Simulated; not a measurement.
The cost of calculations on CH3GeO

CH3GeO has 6 atoms, and is taken here with a charge of +1 and with spin multiplicity 1. A run at the CCSD(T)/def2-TZVPP level (152 basis functions) finished in 15 s, on 2 threads of an AMD EPYC 9R14 (Zen 4).

Neighbour distances: Ge–C 2.09 Å, C–O 1.11 Å, Ge–H 1.52 Å. Single points, run with an electronic-structure code. Settings: def2-TZVPP (152 functions). Each one ran with 2 threads of an AMD EPYC 9R14 (Zen 4).

Method     Energy (hartree)  Correlation energy (hartree)  HOMO–LUMO gap (eV)  Wall time  Notes
PBE-D4     −2191.42258       –                             –                   0.85 s
r²SCAN-D4  −2191.79493       –                             –                   1.6 s
B3LYP-D4   −2191.92046       –                             –                   1.1 s
PBE0-D4    −2191.47495       –                             8.43                1.1 s
ωB97M-V    −2191.71438       –                             –                   3.3 s
CCSD(T)    −2190.26475       −0.64781                      –                   15 s       11 frozen orbitals

At the same numerical settings on the same kind of machine, ωB97M-V took about 2.1 times as long as r²SCAN-D4, and CCSD(T) about 9.4 times.

The CCSD(T) run was launched with:
    dft run in.yaml --threads 2 --pin off --events-out ev --progress --plain --max-ram 4352MiB

Times are wall-clock times, each measured once on a host shared with other jobs, which makes it rough. The program was a development build of December 2026, and later builds may differ in speed. Unless noted, its times include a search for a lower state from other starts. The results hold for the settings shown, and need not be converged.
